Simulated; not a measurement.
# What r²SCAN and CCSD(T) cost for Si3H7SCl

Si3H7SCl (SMILES [SiH3][SiH](Cl)[SiH2]S) has 12 atoms, and is taken here as neutral and with spin multiplicity 1. A run at the CCSD(T)/def2-SVP level (125 basis functions) took 9.6 s, on 2 threads of an Intel Xeon 6975P-C (Granite Rapids). Every run below took under a minute.

Neighbour distances include: Si–Cl 2.09 Å, Si–S 2.16 Å, Si–Si 2.34 Å, S–H 1.35 Å. Single points, run with an electronic-structure code. Hardware for each run: 2 threads of an Intel Xeon 6975P-C (Granite Rapids).

| Method | Basis | Energy (hartree) | Correlation energy (hartree) | Wall time | Notes |
| --- | --- | --- | --- | --- | --- |
| MP2 | def2-TZVPP (308 functions) | −1728.77757 | −0.73846 | 12 s | 25 frozen orbitals |
| CCSD(T) | def2-SVP (125 functions) | −1728.09174 | −0.66107 | 9.6 s | 25 frozen orbitals |

No ratio is drawn from the two times, since the runs differ in settings.

Another geometry was used too. Neighbour distances include: Si–Cl 2.06 Å, Si–S 2.16 Å, Si–Si 2.32 to 2.33 Å, S–H 1.32 Å. Single point, run with an electronic-structure code. Settings: def2-SVP (125 functions); no search from other starts. r²SCAN-D4 took 1.7 s on 2 threads of an Intel Xeon 6975P-C (Granite Rapids). Result: energy −1730.46301 hartree, HOMO–LUMO gap 4.48 eV.

The CCSD(T)/def2-SVP run was launched with `dft run input.yaml --threads 2 --pin off --max-ram 5220MiB --events-out events.jsonl --progress --plain --runs-dir runs`.

Times are wall-clock times, each measured once on a shared host, where other jobs can slow it. The times of the program are those of a development build of December 2026. Unless noted, its times include a search for a lower state from other starts. Results belong to these settings; their convergence is not shown here.
